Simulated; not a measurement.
# The cost of calculations on Ga31P33

The system is a supercell of composition Ga31P33 with a charge of +2 per cell. A run at the HSE06 level (64 atoms, 1×1×1 shifted k mesh) took 21 s, on one NVIDIA GB200 GPU and 8 threads of an Arm Neoverse V2. Every run below took under a minute.

Cell: 64 atoms, edges of 10.877 Å, angles of 90°, 20.11 Å³ per atom. Single point with forces, populations and analysis of states, run with an electronic-structure code. Settings: plane waves to 420 eV with PAW; a 1×1×1 shifted k mesh; no spin polarisation; symmetry off. HSE06 took 21 s on one NVIDIA GB200 GPU and 8 threads of an Arm Neoverse V2. Result: gap 2.07 eV, largest force 0.166 eV/Å.

Starting cell: 64 atoms, edges of 10.877 Å, angles of 90°, 20.11 Å³ per atom. Its atoms' positions may differ from those above. Relaxation of the atoms, computed with an electronic-structure code. Further output: populations. Settings: plane waves to 420 eV with PAW; a 1×1×1 shifted k mesh; no spin polarisation; symmetry off. PBEsol took 4.7 s on one NVIDIA GB200 GPU and 8 threads of an Arm Neoverse V2. Result: gap 1.23 eV.

The HSE06 run was launched with `dft run in.yaml --threads 8 --pin off --max-ram 118750MiB --runs-dir r --events-out ev --progress --plain --backend cuda --devices 0, --max-vram 170GiB`.

Each time is the wall time of a single run on a shared host, where other jobs can slow it. Other jobs may have used the GPU too. The times of the program are those of a development build of December 2026. Gaps lie between the cell's highest filled and lowest empty level on the k mesh. Results belong to these settings; their convergence is not shown here.
